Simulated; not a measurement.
# What PBE and HSE06 cost for BeGeP2

The system is a crystal of composition BeGeP2. A run at the HSE06 level (8 atoms, 4×2×4 k mesh) needed 71 s, on one NVIDIA H100 GPU and 2 threads of an AMD EPYC 7R13 (Zen 3). Every run below took under five minutes.

Cell: 8 atoms, space group Pmn2_1, edges of 3.692, 7.340 and 5.180 Å, angles of 90°, 17.54 Å³ per atom. Single points with forces, stress and bands on a path, run with an electronic-structure code. Settings: no spin polarisation.

| Method | Basis | k mesh | Gap (eV) | Pressure (GPa) | Largest force (eV/Å) | Wall time | Hardware | Notes |
| --- | --- | --- | --- | --- | --- | --- | --- | --- |
| PBE | PAW, 420 eV | 8×4×6 | 0.71 | 1.7 | 0.271 | 20 s | 2 threads, AMD EPYC 7R13 (Zen 3) |  |
| r²SCAN | PAW, 500 eV | 8×4×6 | 0.91 | 0.0 | 0.004 | 26 s | 2 threads, AMD EPYC 7R13 (Zen 3) | also fields on a grid |
| HSE06 | PAW, 420 eV | 4×2×4 | 1.39 | −0.2 | 0.080 | 71 s | 1 × NVIDIA H100 + 2 threads, AMD EPYC 7R13 (Zen 3) | also fields on a grid |
| PBE0 | PAW, 420 eV | 4×2×4 | 2.07 | −0.4 | 0.102 | 53 s | 1 × NVIDIA H100 + 2 threads, AMD EPYC 7R13 (Zen 3) |  |

No ratio to PBE is drawn for r²SCAN, HSE06 or PBE0, since the runs differ in hardware or settings.

Starting cell: 8 atoms, space group Pmn2_1, edges of 3.682, 7.296 and 5.153 Å, angles of 90°, 17.30 Å³ per atom. Relaxation of cell and atoms, computed with an electronic-structure code. Further output: fields on a grid. Settings: plane waves to 500 eV with PAW; a 6×4×4 k mesh; no spin polarisation. r²SCAN+rVV10 took 67 s on 4 threads of an Arm Neoverse V1. Result: relaxed volume 17.42 Å³/atom, gap 0.89 eV.

The r²SCAN+rVV10 run was launched with `dft run input.yaml --threads 4 --pin off --max-ram 4608MiB --backend cpu --events-out ev --progress --plain --runs-dir out`.

Times are wall-clock times, each measured once on a shared host, where other jobs can slow it. Other jobs may have used the GPU too. The times of the program are those of a development build of December 2026. Gaps are read on the k mesh, which can miss the band edges. Results belong to these settings; their convergence is not shown here.
